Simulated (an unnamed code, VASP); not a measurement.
Ir: results and run times by method

The system is a crystal of composition Ir. A relaxation of cell and atoms at the B3LYP level (2 atoms, 6×6×3 k mesh) finished in 55 s in the unnamed code, on one NVIDIA H100 GPU and 2 threads of an AMD EPYC 7R13 (Zen 3).

Starting cell: 2 atoms, space group P6_3/mmc, edges of 2.751, 2.751 and 4.462 Å, angles of 90°, 90° and 120°, 14.63 Å³ per atom. Relaxations of cell and atoms, computed with the unnamed code. Settings: no spin polarisation.

Method  Basis        k mesh   Relaxed volume (Å³/atom)  Gap (eV)  Wall time  Hardware                                            Notes
PBE     PAW, 420 eV  11×11×6  14.57                     none      4.9 s      2 threads, Arm Neoverse V2
r²SCAN  PAW, 500 eV  9×9×4    14.24                     none      13 s       1 thread, Arm Neoverse V2
HF      PAW, 420 eV  6×6×3    13.94                     none      2.8 min    1 × NVIDIA H100 + 2 threads, AMD EPYC 7R13 (Zen 3)  also fields on a grid
B3LYP   PAW, 420 eV  6×6×3    14.72                     none      55 s       1 × NVIDIA H100 + 2 threads, AMD EPYC 7R13 (Zen 3)  also fields on a grid
HSE06   PAW, 420 eV  6×6×3    14.04                     none      54 s       1 × NVIDIA H100 + 2 threads, AMD EPYC 7R13 (Zen 3)  also fields on a grid
PBE0    PAW, 420 eV  6×6×3    14.01                     none      90 s       1 × NVIDIA H100 + 2 threads, AMD EPYC 7R13 (Zen 3)

No ratio to PBE is drawn for the higher levels, since the runs differ in hardware and settings.

The cell is the same as at the start above. Single points with forces and stress, run with VASP 6.6.1. Settings: plane waves to 520 eV with PAW (Ir); no spin polarisation.

Method  k mesh   Gap (eV)  Pressure (GPa)  Hardware                                                 Notes
PBE     11×11×6  none      −0.8            1 MPI rank, Intel Xeon Platinum 8488C (Sapphire Rapids)  also bands on a path
r²SCAN  11×11×6  none      −6.5            1 MPI rank, Intel Xeon Platinum 8488C (Sapphire Rapids)  also bands on a path
HF      6×6×3    none      −12.2           1 MPI rank, Intel Xeon Platinum 8259CL (Cascade Lake)    also fields on a grid
HSE06   6×6×4    none      −12.8           1 MPI rank, Intel Xeon Platinum 8488C (Sapphire Rapids)

Each step of the HSE06 (VASP) run was launched with:
    mpirun -np 1 vasp_std > vasp.out

Times are wall-clock times, each measured once on a shared host, where other jobs can slow it. Other jobs may have used the GPU too. The times of the unnamed code are those of a development build of December 2026. The 6×6×3 mesh is coarse, and a denser one would cost more. The results hold for the settings shown, and need not be converged.
